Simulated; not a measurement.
Si2NH7S at 11 levels of theory: results, times and hardware

Si2NH7S (SMILES N[SiH]([SiH3])S) has 11 atoms, and is taken here as neutral and with spin multiplicity 1. A run at the CCSD(T)/def2-TZVPP level (255 basis functions) finished in 72 s, on 4 threads of an Intel Xeon Platinum 8375C (Ice Lake). Every run below took under five minutes.

Neighbour distances include: Si–S 2.16 Å, Si–Si 2.34 Å, Si–N 1.71 Å, S–H 1.34 Å. Single points, computed with an electronic-structure code. Each run used 4 threads of an Intel Xeon Platinum 8375C (Ice Lake).

Method      Basis                       Energy (hartree)  Correlation energy (hartree)  HOMO–LUMO gap (eV)  Dipole (D)  Wall time  Notes
LDA         def2-TZVPP (255 functions)  −1032.05840       –                             4.67                –           1.4 s
BLYP-D4     def2-TZVPP (255 functions)  −1036.23116       –                             4.73                –           2.5 s
B97M-V      def2-TZVPP (255 functions)  −1035.99367       –                             5.22                –           8.5 s
r²SCAN-D4   def2-TZVPP (255 functions)  −1036.14060       –                             5.32                1.05        4.2 s      also forces
HSE06-D4    def2-TZVPP (255 functions)  −1035.78464       –                             5.98                –           3.3 s
PBE0-D4     def2-TZVPP (255 functions)  −1035.80919       –                             6.75                –           3.6 s
r²SCAN0-D4  def2-TZVPP (255 functions)  −1036.12335       –                             7.11                –           4.4 s
B2PLYP      def2-TZVPP (255 functions)  −1035.83213       –                             –                   –           5.5 s      16 frozen orbitals
MP2         def2-QZVPP (477 functions)  −1034.76723       −0.69615                      –                   –           21 s       16 frozen orbitals
RPA@PBE     def2-TZVPP (255 functions)  −1035.12988       −1.14906                      –                   –           3.9 s      16 frozen orbitals
CCSD(T)     def2-TZVPP (255 functions)  −1034.77413       −0.73539                      –                   –           72 s       16 frozen orbitals

On like hardware and at like settings, B2PLYP/def2-TZVPP took about 3.9 times as long as LDA/def2-TZVPP, RPA@PBE/def2-TZVPP about 2.8 times and CCSD(T)/def2-TZVPP about 51 times. No ratio to LDA/def2-TZVPP is drawn for r²SCAN-D4/def2-TZVPP or MP2/def2-QZVPP, since the runs differ in settings.

Each time is the wall time of a single run on a host shared with other jobs, which makes it rough. The program was a development build of December 2026, and later builds may differ in speed. Unless noted, its times include a search for a lower state from other starts. Results belong to these settings; their convergence is not shown here.
